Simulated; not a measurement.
# How long does CCSD(T) take for C6H4BrN?

C6H4BrN (SMILES C#Cc1ccc(Br)[nH]1) has 12 atoms, and is taken here as neutral and with spin multiplicity 1. A run at the CCSD(T)/def2-SVP level (150 basis functions) finished in 92 s, on 2 threads of an Arm Neoverse V2. Every run below took under five minutes.

Neighbour distances include: C–Br 1.88 Å, C–N 1.36 to 1.39 Å, C–C 1.22 to 1.42 Å, N–H 1.01 Å. Single points, computed with an electronic-structure code. Hardware for each run: 2 threads of an Arm Neoverse V2.

| Method | Basis | Energy (hartree) | Correlation energy (hartree) | Wall time | Notes |
| --- | --- | --- | --- | --- | --- |
| MP2 | def2-TZVPP (321 functions) | −2857.82872 | −1.41004 | 22 s | 16 frozen orbitals |
| CCSD(T) | def2-SVP (150 functions) | −2857.03039 | −1.24163 | 92 s | 16 frozen orbitals |

No cost ratio is given, since the runs differ in settings.

Another geometry was used too. Neighbour distances include: C–Br 1.88 Å, C–N 1.36 to 1.37 Å, C–C 1.20 to 1.41 Å, N–H 1.01 Å. Single point, computed with an electronic-structure code. Settings: def2-SVP (150 functions); no search from other starts. r²SCAN-D4 took 4.2 s on 2 threads of an Arm Neoverse V2. Result: energy −2859.18182 hartree, HOMO–LUMO gap 4.20 eV.

The CCSD(T)/def2-SVP run was launched with `dft run input.yaml --threads 2 --pin off --max-ram 5220MiB --events-out events.jsonl --progress --plain --runs-dir runs`.

Each time is the wall time of a single run on a host shared with other jobs, which makes it rough. The times of the program are those of a development build of December 2026. Unless noted, its times include a search for a lower state from other starts. The results hold for the settings shown, and need not be converged.
